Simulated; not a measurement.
Timings for GeSi2SbH5: HF and r²SCAN

GeSi2SbH5 (SMILES [SiH3][Ge]1=[Sb][SiH2]1) has 9 atoms, and is taken here as neutral and with spin multiplicity 1. A run at the r²SCAN-D4/def2-SVP level (119 basis functions) finished in 3.9 s, on 2 threads of an AMD EPYC 7R43 (Zen 3). Every run below took under ten seconds.

Neighbour distances: Ge–Sb 2.68 Å, Si–Sb 2.64 Å, Ge–Si 2.36 to 2.41 Å, Si–H 1.47 to 1.48 Å. Single points, run with an electronic-structure code. Hardware for each run: 2 threads of an AMD EPYC 7R43 (Zen 3).

Method     Basis                     Energy (hartree)  HOMO–LUMO gap (eV)  Wall time  Notes
r²SCAN-D4  def2-SVP (119 functions)  −2898.81238       0.82                3.9 s      no search from other starts; core potential
HF         STO-3G (68 functions)     −8877.18562       –                   2.6 s

No ratio is drawn from the two times, since the runs differ in settings.

The r²SCAN-D4/def2-SVP run was launched with:
    dft run input.yaml --threads 2 --pin off --max-ram 4350MiB --events-out events.jsonl --progress --plain --runs-dir runs

Times are wall-clock times, each measured once on a host shared with other jobs, which makes it rough. The times of the program are those of a development build of December 2026. Unless noted, its times include a search for a lower state from other starts. Results belong to these settings; their convergence is not shown here.
